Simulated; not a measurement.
# Timings for K2HBr: PBE and r²SCAN

The system is a crystal of composition K2HBr. A run at the r²SCAN level (4 atoms, 6×6×4 k mesh) finished in 15 s, on 1 thread of an Arm Neoverse V2, building on an earlier run. Every run below took under a minute.

Cell: 4 atoms, space group P-6m2, edges of 4.315, 4.315 and 7.716 Å, angles of 90°, 90° and 120°, 31.10 Å³ per atom. Single points with analysis of states, run with an electronic-structure code. Settings: a 6×6×4 k mesh; no spin polarisation; started from an earlier run. Each one ran with 1 thread of an Arm Neoverse V2.
- PBE (plane waves to 420 eV with PAW): 7.0 s; gap 3.32 eV
- r²SCAN (plane waves to 500 eV with PAW): 15 s; gap 3.82 eV

No cost ratio is given, since the runs differ in settings.

The r²SCAN run was launched with `dft run input.yaml --threads 1 --pin off --max-ram 2048MiB --backend cpu --events-out ev --progress --plain --runs-dir out`.

Times are wall-clock times, each measured once on a host shared with other jobs, which makes it rough. The program was a development build of December 2026, and later builds may differ in speed. Gaps are read on the k mesh, which can miss the band edges. The results hold for the settings shown, and need not be converged.
